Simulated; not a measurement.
# CHF2OZn: results and run times by method

CHF2OZn (SMILES F[C+](F)[O][ZnH]) has 6 atoms, and is taken here with a charge of +1 and with spin multiplicity 3, which need not be its ground state. A run at the PBE0/def2-TZVPD level (217 basis functions) needed 55 s, on 1 thread of an Intel Xeon at 2.5 GHz (Skylake/Cascade Lake). Every run below took under a minute.

Neighbour distances: Zn–O 1.95 Å, C–F 1.28 to 1.29 Å, C–O 1.22 Å, Zn–H 1.51 Å. Single point, run with an electronic-structure code. Settings: def2-TZVPD (217 functions); unrestricted. PBE0 took 55 s on 1 thread of an Intel Xeon at 2.5 GHz (Skylake/Cascade Lake). Result: energy −2092.10076 hartree.

Another geometry was used too. Neighbour distances: Zn–O 1.94 Å, C–F 1.28 Å, C–O 1.19 Å, Zn–H 1.46 Å. Single point, computed with an electronic-structure code. Settings: def2-SVP (92 functions); unrestricted; no search from other starts. r²SCAN-D4 took 9.0 s on 1 thread of an Intel Xeon at 2.5 GHz (Skylake/Cascade Lake). Result: energy −2091.86492 hartree.

The PBE0/def2-TZVPD run was launched with `dft run input.yaml --threads 1 --pin off --max-ram 2610MiB --events-out events.jsonl --progress --plain --runs-dir runs`.

Each time is the wall time of a single run on a shared host, where other jobs can slow it. The times of the program are those of a development build of December 2026. Unless noted, its times include a search for a lower state from other starts. Results belong to these settings; their convergence is not shown here.
